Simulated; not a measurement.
# Timings for WH3: PBE, RPA@PBE and more

WH3 has 4 atoms, and is taken here as neutral and with spin multiplicity 2. A run at the RPA@PBE/def2-TZVPP level (98 basis functions) took 14 s, on one NVIDIA H100 GPU and 2 threads of an AMD EPYC 7R13 (Zen 3). Every run below took under a minute.

Neighbour distances: W–H 1.71 Å. Single points, computed with an electronic-structure code. Settings: def2-TZVPP (98 functions); unrestricted; core potential.

| Method | Energy (hartree) | Correlation energy (hartree) | Wall time | Hardware | Notes |
| --- | --- | --- | --- | --- | --- |
| PBE | −68.76813 | – | 15 s | 1 × NVIDIA H100 + 2 threads, AMD EPYC 7R13 (Zen 3) |  |
| revPBE | −68.81863 | – | 16 s | 1 × NVIDIA H100 + 2 threads, AMD EPYC 7R13 (Zen 3) |  |
| r²SCAN | −68.77684 | – | 25 s | 1 × NVIDIA H100 + 2 threads, AMD EPYC 7R13 (Zen 3) |  |
| HF | −68.02387 | – | 7.5 s | 1 thread, AMD EPYC 7R13 (Zen 3) |  |
| B3LYP | −68.77378 | – | 12 s | 1 × NVIDIA H100 + 2 threads, AMD EPYC 7R13 (Zen 3) |  |
| PBE0 | −68.72404 | – | 13 s | 1 × NVIDIA H100 + 2 threads, AMD EPYC 7R13 (Zen 3) |  |
| ωB97M-V | −68.62447 | – | 18 s | 1 × NVIDIA H100 + 2 threads, AMD EPYC 7R13 (Zen 3) |  |
| B2PLYP | −68.53327 | – | 11 s | 1 × NVIDIA H100 + 2 threads, AMD EPYC 7R13 (Zen 3) | 4 frozen orbitals |
| RPA@PBE | −68.36446 | −0.37432 | 14 s | 1 × NVIDIA H100 + 2 threads, AMD EPYC 7R13 (Zen 3) | 4 frozen orbitals |

No ratio to PBE is drawn for the higher levels, because of searches for a lower state. ⟨S²⟩ of the unrestricted determinant reaches 1.76, against 0.75 for a pure spin state. A busy host probably lengthened several of these runs.

The RPA@PBE run was launched with `dft run in.yaml --threads 2 --pin off --events-out ev --progress --plain --max-ram 24576MiB --backend cuda --devices 0, --max-vram 18GiB`.

Times are wall-clock times, each measured once on a host shared with other jobs, which makes it rough. Other jobs may have used the GPU too. The times of the program are those of a development build of December 2026. Unless noted, its times include a search for a lower state from other starts. Results belong to these settings; their convergence is not shown here.
